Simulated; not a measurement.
# C3H8LiSi at 2 levels of theory: results, times and hardware

C3H8LiSi has 13 atoms, and is taken here with a charge of +1 and with spin multiplicity 1. A run at the r²SCAN-D4/def2-SVP level (109 basis functions) took 4.2 s, on 2 threads of an Arm Neoverse N1.

Neighbour distances include: Si–C 1.91 Å, C–C 1.50 to 1.53 Å, Li–C 2.28 to 2.29 Å, Si–H 1.46 to 1.48 Å. Single points, run with an electronic-structure code. Each one ran with 2 threads of an Arm Neoverse N1.
- r²SCAN-D4 (def2-SVP, 109 functions; no search from other starts): 4.2 s; energy −415.61587 hartree
- HF (STO-3G, 37 functions): 0.30 s; energy −409.63564 hartree

No ratio is drawn from the two times, since the runs differ in settings.

The r²SCAN-D4/def2-SVP run was launched with `dft run input.yaml --threads 2 --pin off --max-ram 4350MiB --events-out events.jsonl --progress --plain --runs-dir runs`.

Each time is the wall time of a single run on a shared host, where other jobs can slow it. The program was a development build of December 2026, and later builds may differ in speed. Unless noted, its times include a search for a lower state from other starts. The results hold for the settings shown, and need not be converged.
